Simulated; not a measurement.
CH9BO2Si2: results and run times by method

CH9BO2Si2 (SMILES CB(O[SiH3])O[SiH3]) has 15 atoms, and is taken here as neutral and with spin multiplicity 1. A run at the CCSD(T)/def2-TZVPP level (334 basis functions) needed 6.5 s, on one NVIDIA H100 GPU and 2 threads of an AMD EPYC 7R13 (Zen 3). Every run below took under ten seconds.

Neighbour distances include: Si–O 1.64 Å, B–O 1.36 to 1.37 Å, B–C 1.57 Å, Si–H 1.48 to 1.49 Å. Single points, computed with an electronic-structure code. Each run used one NVIDIA H100 GPU and 2 threads of an AMD EPYC 7R13 (Zen 3).

Method     Basis                       Energy (hartree)  Correlation energy (hartree)  HOMO–LUMO gap (eV)  Dipole (D)  Wall time  Notes
PBE-D4     def2-TZVPP (334 functions)  −797.52572        –                             6.27                0.45        3.0 s      also forces
r²SCAN-D4  def2-TZVPP (334 functions)  −797.92804        –                             7.04                0.41        2.6 s      also forces
B3LYP-D4   def2-TZVPP (334 functions)  −798.17467        –                             8.16                0.55        3.0 s      also forces
PBE0-D4    def2-TZVPP (334 functions)  −797.60576        –                             8.59                –           2.7 s
ωB97X-V    def2-TZVPP (334 functions)  −797.93926        –                             12.96               –           3.4 s
B2PLYP     def2-TZVPP (334 functions)  −797.69412        –                             –                   –           3.4 s      14 frozen orbitals
MP2        def2-QZVPP (638 functions)  −796.79676        −1.06319                      –                   –           4.4 s      14 frozen orbitals
CCSD(T)    def2-TZVPP (334 functions)  −796.79037        −1.08640                      –                   –           6.5 s      14 frozen orbitals

No ratio to PBE-D4/def2-TZVPP is drawn for the higher levels, because of different settings or a GPU on a shared host.

The CCSD(T)/def2-TZVPP run was launched with:
    dft run in.yaml --threads 2 --pin off --events-out ev --progress --plain --max-ram 22528MiB --backend cuda --devices 0, --max-vram 18GiB

Each time is the wall time of a single run on a host shared with other jobs, which makes it rough. Other jobs may have used the GPU too. The program was a development build of December 2026, and later builds may differ in speed. Unless noted, its times include a search for a lower state from other starts. The results hold for the settings shown, and need not be converged.
